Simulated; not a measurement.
# The cost of calculations on C3H11AlSi

C3H11AlSi (SMILES [CH3][AlH][CH](C)[SiH3]) has 16 atoms, and is taken here as neutral and with spin multiplicity 1. A run at the CCSD(T)/def2-SVP level (133 basis functions) finished in 43 s, on 2 threads of an AMD EPYC (Zen 3).

Neighbour distances include: Si–C 1.89 Å, Al–C 1.97 to 1.98 Å, C–C 1.54 Å, Si–H 1.51 Å. Single points, computed with an electronic-structure code. Each one ran with 2 threads of an AMD EPYC (Zen 3).

| Method | Basis | Energy (hartree) | Correlation energy (hartree) | Wall time | Notes |
| --- | --- | --- | --- | --- | --- |
| MP2 | def2-TZVPP (331 functions) | −651.66132 | −0.74734 | 27 s | 13 frozen orbitals |
| CCSD(T) | def2-SVP (133 functions) | −651.30394 | −0.70450 | 43 s | 13 frozen orbitals |

No cost ratio is given, since the runs differ in settings.

Another geometry was used too. Neighbour distances include: Si–C 1.90 Å, Al–C 1.99 to 2.01 Å, C–C 1.54 Å, Si–H 1.47 Å. Single point, computed with an electronic-structure code. Settings: def2-SVP (133 functions); no search from other starts. r²SCAN-D4 took 5.7 s on 2 threads of an AMD EPYC (Zen 3). Result: energy −652.46012 hartree, HOMO–LUMO gap 4.76 eV.

The CCSD(T)/def2-SVP run was launched with `dft run input.yaml --threads 2 --pin off --max-ram 5220MiB --events-out events.jsonl --progress --plain --runs-dir runs`.

Times are wall-clock times, each measured once on a shared host, where other jobs can slow it. The program was a development build of December 2026, and later builds may differ in speed. Unless noted, its times include a search for a lower state from other starts. Results belong to these settings; their convergence is not shown here.
